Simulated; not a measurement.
# What r²SCAN and HSE06 cost for SrSe

The system is a periodic cell of composition SrSe. A run at the HSE06 level (64 atoms, 1×1×1 k mesh) finished in 1.9 min, on one NVIDIA H100 GPU and 4 threads of an AMD EPYC 7R13 (Zen 3). Every run below took under five minutes.

Cell: 64 atoms, space group Fm-3m, edges of 12.390 Å, angles of 90°, 29.72 Å³ per atom. Single points with forces, populations and analysis of states, run with an electronic-structure code. Settings: a 1×1×1 k mesh; no spin polarisation. Hardware for each run: one NVIDIA H100 GPU and 4 threads of an AMD EPYC 7R13 (Zen 3).

| Method | Basis | Gap (eV) | Wall time | Notes |
| --- | --- | --- | --- | --- |
| r²SCAN | PAW, 500 eV | 2.56 | 14 s | also fields on a grid |
| HSE06 | PAW, 420 eV | 2.99 | 1.9 min |  |

No ratio is drawn from the two times, since the runs differ in settings.

The HSE06 run was launched with `dft run in.yaml --threads 4 --pin off --max-ram 61750MiB --runs-dir r --events-out ev --progress --plain --backend cuda --devices 0, --max-vram 37GiB`.

Times are wall-clock times, each measured once on a host shared with other jobs, which makes it rough. Other jobs may have used the GPU too. The program was a development build of December 2026, and later builds may differ in speed. Gaps are read on the k mesh, which can miss the band edges. Results belong to these settings; their convergence is not shown here.
